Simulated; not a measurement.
# How long does CCSD(T) take for AuB7?

AuB7 has 8 atoms, and is taken here with a charge of +1 and with spin multiplicity 2. A run at the CCSD(T)/def2-SVP level (130 basis functions) took 97 s, on 4 threads of an Arm Neoverse V2, building on an earlier run. Every run below took under five minutes.

Neighbour distances: Au–B 1.95 Å, B–B 1.56 to 2.07 Å. Single points, computed with an electronic-structure code. Settings: unrestricted; no search from other starts; core potential; started from an earlier run. Hardware for each run: 4 threads of an Arm Neoverse V2.

| Method | Basis | Energy (hartree) | Correlation energy (hartree) | Wall time | Notes |
| --- | --- | --- | --- | --- | --- |
| LDA | def2-TZVP (257 functions) | −307.09863 | – | 3.0 s |  |
| PBE-D4 | def2-TZVP (257 functions) | −308.99242 | – | 6.5 s | also forces |
| r²SCAN-D4 | def2-TZVP (257 functions) | −309.15771 | – | 15 s |  |
| HF | def2-TZVP (257 functions) | −307.05103 | – | 13 s |  |
| PBE0-D4 | def2-TZVP (257 functions) | −308.95900 | – | 11 s |  |
| r²SCAN0-D4 | def2-TZVP (257 functions) | −309.07352 | – | 20 s |  |
| MP2 | def2-TZVP (257 functions) | −308.12265 | −1.07161 | 9.0 s | 7 frozen orbitals |
| CCSD(T) | def2-SVP (130 functions) | −307.82133 | −0.95971 | 97 s | 7 frozen orbitals |

No ratio to PBE-D4/def2-TZVP is drawn for the higher levels, since the runs differ in settings. ⟨S²⟩ of the unrestricted determinant reaches 0.98, against 0.75 for a pure spin state.

The CCSD(T)/def2-SVP run was launched with `dft run in.yaml --threads 4 --pin off --events-out ev --progress --plain --max-ram 4787MiB`.

Each time is the wall time of a single run on a shared host, where other jobs can slow it. The program was a development build of December 2026, and later builds may differ in speed. Results belong to these settings; their convergence is not shown here.
